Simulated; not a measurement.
The cost of calculations on MgAlNO2

MgAlNO2 (SMILES [N]1=[O+][Al-]12[O][Mg]2) has 5 atoms, and is taken here as neutral and with spin multiplicity 1. A run at the r²SCAN-D4/def2-SVP level (78 basis functions) needed 3.3 s, on 1 thread of an Arm Neoverse V2. Every run below took under ten seconds.

Neighbour distances include: Mg–Al 2.61 Å, Al–O 1.64 to 1.84 Å, Al–N 1.81 Å, Mg–O 1.77 Å. Single points, run with an electronic-structure code. Each one ran with 1 thread of an Arm Neoverse V2.

Method     Basis                    Energy (hartree)  Wall time  Notes
r²SCAN-D4  def2-SVP (78 functions)  −647.18081        3.3 s      no search from other starts
HF         STO-3G (33 functions)    −637.31515        0.36 s

No cost ratio is given, since the runs differ in settings.

The r²SCAN-D4/def2-SVP run was launched with:
    dft run input.yaml --threads 1 --pin off --max-ram 2610MiB --events-out events.jsonl --progress --plain --runs-dir runs

Each time is the wall time of a single run on a host shared with other jobs, which makes it rough. The program was a development build of December 2026, and later builds may differ in speed. Unless noted, its times include a search for a lower state from other starts. Results belong to these settings; their convergence is not shown here.
